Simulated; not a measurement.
# The cost of calculations on Hf30NO64

The system is a supercell of composition Hf30NO64 with a charge of −3 per cell. A run at the HSE06 level (95 atoms, 1×1×1 k mesh) needed 90 s, on one NVIDIA H100 GPU and 4 threads of an AMD EPYC 7R13 (Zen 3), building on an earlier run. Every run below took under five minutes.

Cell: 95 atoms, edges of 10.589, 11.438 and 10.203 Å, angles of 90°, 90° and 62.4°, 11.53 Å³ per atom. Single points with forces, computed with an electronic-structure code. Settings: a 1×1×1 k mesh; spin-polarised; total moment held. Hardware for each run: one NVIDIA H100 GPU and 4 threads of an AMD EPYC 7R13 (Zen 3).

| Method | Basis | Gap (eV) | Largest force (eV/Å) | Net moment (μB) | Wall time | Notes |
| --- | --- | --- | --- | --- | --- | --- |
| PBE | PAW (an earlier set), 420 eV | 0.49 | 0.013 | 2.00 | 3.4 s | started from an earlier run |
| r²SCAN | PAW (an earlier set), 500 eV | 0.82 | 0.512 | 2.00 | 8.0 s |  |
| HSE06 | PAW (an earlier set), 420 eV | 1.89 | 1.332 | 2.00 | 90 s | started from an earlier run; also populations, field gradients and analysis of states |

No ratio to PBE is drawn for r²SCAN or HSE06, since the runs differ in settings. From PBE to HSE06 the gap goes from 0.49 to 1.89 eV.

Each time is the wall time of a single run on a host shared with other jobs, which makes it rough. Other jobs may have used the GPU too. The program was a development build of December 2026, and later builds may differ in speed. With spin, its times can include a search for a lower state. Gaps lie between the cell's highest filled and lowest empty level on the k mesh. Results belong to these settings; their convergence is not shown here.
